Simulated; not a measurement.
Timings for Ca31AlS32: PBEsol and HSE06

The system is a supercell of composition Ca31AlS32. A run at the HSE06 level (64 atoms, 1×1×1 shifted k mesh) took 37 s, on one NVIDIA GB200 GPU and 8 threads of an Arm Neoverse V2. Every run below took under a minute.

Cell: 64 atoms, edges of 11.266 Å, angles of 90°, 22.34 Å³ per atom. Single point with forces, populations and analysis of states, computed with an electronic-structure code. Settings: plane waves to 420 eV with PAW; a 1×1×1 shifted k mesh; spin-polarised; symmetry off. HSE06 took 37 s on one NVIDIA GB200 GPU and 8 threads of an Arm Neoverse V2. Result: largest force 0.089 eV/Å.

At one k point in this cell, the results of HSE06 may be off.

Starting cell: 64 atoms, edges of 11.266 Å, angles of 90°, 22.34 Å³ per atom. Its atoms' positions may differ from those above. Relaxation of the atoms, computed with an electronic-structure code. Further output: populations. Settings: plane waves to 420 eV with PAW; a 1×1×1 shifted k mesh; spin-polarised; symmetry off. PBEsol took 4.6 s on one NVIDIA GB200 GPU and 8 threads of an Arm Neoverse V2. Result: gap 0.31 eV, net moment 1.00 μB.

The HSE06 run was launched with:
    dft run in.yaml --threads 8 --pin off --max-ram 118750MiB --runs-dir r --events-out ev --progress --plain --backend cuda --devices 0, --max-vram 170GiB

Times are wall-clock times, each measured once on a shared host, where other jobs can slow it. Other jobs may have used the GPU too. The times of the program are those of a development build of December 2026. With spin, its times can include a search for a lower state. Gaps lie between the cell's highest filled and lowest empty level on the k mesh. The results hold for the settings shown, and need not be converged.
